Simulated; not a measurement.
# Timings for Ga15SnN16: PBE, HSE06 and more

The system is a supercell of composition Ga15SnN16 with a charge of −1 per cell. A run at the HSE06 level (32 atoms, 1×1×1 shifted k mesh) needed 50 s, on 8 threads of an Arm Neoverse V1, building on an earlier run. Every run below took under a minute.

Cell: 32 atoms, edges of 6.437, 6.437 and 10.487 Å, angles of 90°, 90° and 120°, 11.76 Å³ per atom. Single points with forces, run with an electronic-structure code. Settings: a 1×1×1 shifted k mesh; no spin polarisation. Each run used 8 threads of an Arm Neoverse V1.

| Method | Basis | Gap (eV) | Largest force (eV/Å) | Wall time | Notes |
| --- | --- | --- | --- | --- | --- |
| PBE | PAW (an earlier set), 550 eV | 1.49 | 0.009 | 7.5 s |  |
| r²SCAN | PAW (an earlier set), 500 eV | 1.76 | 0.330 | 8.2 s |  |
| HSE06 | PAW (an earlier set), 420 eV | 2.45 | 0.480 | 50 s | started from an earlier run; also populations and analysis of states |

No ratio to PBE is drawn for r²SCAN or HSE06, since the runs differ in settings. At one k point in this cell, the results of HSE06 may be off.

The HSE06 run was launched with `dft run input.yaml --threads 8 --pin off --max-ram 18841MiB --backend cpu --events-out ev --progress --plain --runs-dir out`.

Each time is the wall time of a single run on a host shared with other jobs, which makes it rough. The program was a development build of December 2026, and later builds may differ in speed. Gaps lie between the cell's highest filled and lowest empty level on the k mesh. The 1×1×1 mesh is coarse, and a denser one would cost more. The results hold for the settings shown, and need not be converged.
